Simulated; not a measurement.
# How long does r²SCAN take for ZnAl2Te4?

The system is a crystal of composition ZnAl2Te4. A relaxation of cell and atoms at the r²SCAN+rVV10 level (7 atoms, 6×6×6 k mesh) needed 1.9 min, on 4 threads of an Arm Neoverse V1.

Starting cell: 7 atoms, space group I4/mmm, edges of 7.966 Å, angles of 141.3°, 141.3° and 55.9°, 28.06 Å³ per atom. Relaxation of cell and atoms, computed with an electronic-structure code. Settings: plane waves to 500 eV with PAW; a 6×6×6 k mesh; no spin polarisation. r²SCAN+rVV10 took 1.9 min on 4 threads of an Arm Neoverse V1. Result: relaxed volume 28.92 Å³/atom, no gap.

Starting cell: 7 atoms, space group I4/mmm, edges of 9.238 Å, angles of 148.3°, 148.3° and 45.4°, 30.95 Å³ per atom. Relaxation of cell and atoms, computed with an electronic-structure code. Further output: fields on a grid. Settings: plane waves to 420 eV with PAW; a 6×6×6 k mesh; no spin polarisation. PBEsol took 91 s on 4 threads of an Arm Neoverse V1. Result: relaxed volume 28.06 Å³/atom, no gap.

The r²SCAN+rVV10 run was launched with `dft run input.yaml --threads 4 --pin off --max-ram 4608MiB --backend cpu --events-out ev --progress --plain --runs-dir out`.

Times are wall-clock times, each measured once on a shared host, where other jobs can slow it. The times of the program are those of a development build of December 2026. The results hold for the settings shown, and need not be converged.
